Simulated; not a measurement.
# C3H9CdNO at 11 levels of theory: results, times and hardware

C3H9CdNO (SMILES CC(C)[O][Cd][NH2]) has 15 atoms, and is taken here as neutral and with spin multiplicity 1. A run at the CCSD(T)/def2-TZVPP level (337 basis functions) took 14 s, on one NVIDIA H100 GPU and 2 threads of an AMD EPYC 7R13 (Zen 3). Every run below took under a minute.

Neighbour distances include: Cd–O 1.97 Å, Cd–N 2.00 Å, C–O 1.40 Å, C–C 1.52 Å. Single points, run with an electronic-structure code. Settings: core potential. Each one ran with one NVIDIA H100 GPU and 2 threads of an AMD EPYC 7R13 (Zen 3).

| Method | Basis | Energy (hartree) | Correlation energy (hartree) | HOMO–LUMO gap (eV) | Dipole (D) | Wall time | Notes |
| --- | --- | --- | --- | --- | --- | --- | --- |
| LDA | def2-TZVPP (337 functions) | −415.17580 | – | 3.92 | – | 9.0 s |  |
| BLYP-D4 | def2-TZVPP (337 functions) | −417.46511 | – | 3.85 | – | 12 s |  |
| B97M-V | def2-TZVPP (337 functions) | −417.54769 | – | 4.37 | – | 12 s |  |
| r²SCAN-D4 | def2-TZVPP (337 functions) | −417.50105 | – | 4.46 | 0.68 | 14 s | also forces |
| HSE06-D4 | def2-TZVPP (337 functions) | −417.27433 | – | 5.48 | – | 17 s |  |
| LC-ωPBE | def2-TZVPP (337 functions) | −417.45342 | – | 11.10 | – | 14 s |  |
| PBE0-D4 | def2-TZVPP (337 functions) | −417.28976 | – | 6.25 | – | 13 s |  |
| B2PLYP | def2-TZVPP (337 functions) | −417.29280 | – | – | – | 13 s | 5 frozen orbitals |
| MP2 | def2-QZVPP (643 functions) | −416.98642 | −1.86397 | – | – | 11 s | 5 frozen orbitals |
| RPA@PBE | def2-TZVPP (337 functions) | −417.58258 | −2.55752 | – | – | 12 s | 5 frozen orbitals |
| CCSD(T) | def2-TZVPP (337 functions) | −416.88471 | −1.77834 | – | – | 14 s | 5 frozen orbitals |

No ratio to LDA/def2-TZVPP is drawn for the higher levels, because of different settings or a GPU on a shared host. A busy host probably lengthened several of these runs.

The CCSD(T)/def2-TZVPP run was launched with `dft run in.yaml --threads 2 --pin off --events-out ev --progress --plain --max-ram 32768MiB --backend cuda --devices 0, --max-vram 18GiB`.

Each time is the wall time of a single run on a shared host, where other jobs can slow it. Other jobs may have used the GPU too. The times of the program are those of a development build of December 2026. Unless noted, its times include a search for a lower state from other starts. Results belong to these settings; their convergence is not shown here.
